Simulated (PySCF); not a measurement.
# What mPW1PW91 and PBE0 cost for C5H8BNO2S

C5H8BNO2S (SMILES CCc1cnc(B(O)O)s1) has 18 atoms, and is taken here as neutral and with spin multiplicity 1. An NMR calculation at the PBE0/cc-pVDZ level (184 basis functions) took 24 s in PySCF, on 1 thread of an AMD EPYC 7R13 (Zen 3). Every run below took under a minute.

Neighbour distances include: C–S 1.73 to 1.75 Å, C–N 1.30 to 1.35 Å, B–O 1.35 to 1.36 Å, C–C 1.37 to 1.53 Å. NMR calculations, computed with PySCF 2.14.0 (with in-house routines). Settings: density fitting. Hardware for each run: 1 thread of an AMD EPYC 7R13 (Zen 3).

| Method | Basis | Mean C shielding (ppm) | Mean H shielding (ppm) | HOMO–LUMO gap (eV) | Wall time |
| --- | --- | --- | --- | --- | --- |
| PBE0 | cc-pVDZ (184 functions) | 97.9 | 28.46 | 5.84 | 24 s |
| mPW1PW91 | 6-31G* (160 functions) | 98.7 | 29.07 | 5.84 | 20 s |

No cost ratio is given, since the runs differ in settings.

Times are wall-clock times, each measured once on a host shared with other jobs, which makes it rough. The results hold for the settings shown, and need not be converged.
